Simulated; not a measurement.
# SiSeO at 2 levels of theory: results, times and hardware

SiSeO (SMILES O=[Se]=[Si]) has 3 atoms, and is taken here as neutral and with spin multiplicity 3, which need not be its ground state. A run at the r²SCAN-D4/def2-SVP level (64 basis functions) finished in 1.5 s, on 1 thread of an Intel Xeon 6975P-C (Granite Rapids). Every run below took under ten seconds.

Neighbour distances: Si–Se 2.40 Å, Se–O 1.64 Å. Single points, run with an electronic-structure code. Settings: unrestricted. Hardware for each run: 1 thread of an Intel Xeon 6975P-C (Granite Rapids).

| Method | Basis | Energy (hartree) | Wall time | Notes |
| --- | --- | --- | --- | --- |
| r²SCAN-D4 | def2-SVP (64 functions) | −2765.63389 | 1.5 s | no search from other starts |
| HF | STO-3G (32 functions) | −2732.89418 | 0.96 s |  |

No ratio is drawn from the two times, since the runs differ in settings.

The r²SCAN-D4/def2-SVP run was launched with `dft run input.yaml --threads 1 --pin off --max-ram 2610MiB --events-out events.jsonl --progress --plain --runs-dir runs`.

Each time is the wall time of a single run on a shared host, where other jobs can slow it. The times of the program are those of a development build of December 2026. Unless noted, its times include a search for a lower state from other starts. The results hold for the settings shown, and need not be converged.
